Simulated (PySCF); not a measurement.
# What revPBE and PBE0 cost for C2H12O2Si3

C2H12O2Si3 (SMILES C[SiH2]O[SiH2]O[SiH2]C) has 19 atoms, and is taken here as neutral and with spin multiplicity 1. An NMR calculation at the PBE0/pcSseg-1 level (200 basis functions) needed 54 s in PySCF, on 1 thread of an Intel Xeon Platinum 8259CL (Cascade Lake). Every run below took under a minute.

Neighbour distances: Si–O 1.61 to 1.62 Å, Si–C 1.89 to 1.90 Å, Si–H 1.46 to 1.47 Å, C–H 1.09 Å. NMR calculations, computed with PySCF 2.14.0 (with in-house routines). Settings: density fitting. Hardware for each run: 1 thread of an Intel Xeon Platinum 8259CL (Cascade Lake).

| Method | Basis | Mean C shielding (ppm) | Mean H shielding (ppm) | HOMO–LUMO gap (eV) | Wall time | Notes |
| --- | --- | --- | --- | --- | --- | --- |
| revPBE | pcSseg-1 (200 functions) | 182.5 | 28.87 | 6.71 | 41 s |  |
| PBE0 | pcSseg-1 (200 functions) | 186.6 | 28.92 | 8.86 | 54 s | also field gradients |
| ωB97X | 3-21G (99 functions) | 211.1 | 30.36 | 13.38 | 20 s | also field gradients |

No ratio to revPBE/pcSseg-1 is drawn for PBE0/pcSseg-1 or ωB97X/3-21G, since the runs differ in settings.

Each time is the wall time of a single run on a host shared with other jobs, which makes it rough. The results hold for the settings shown, and need not be converged.
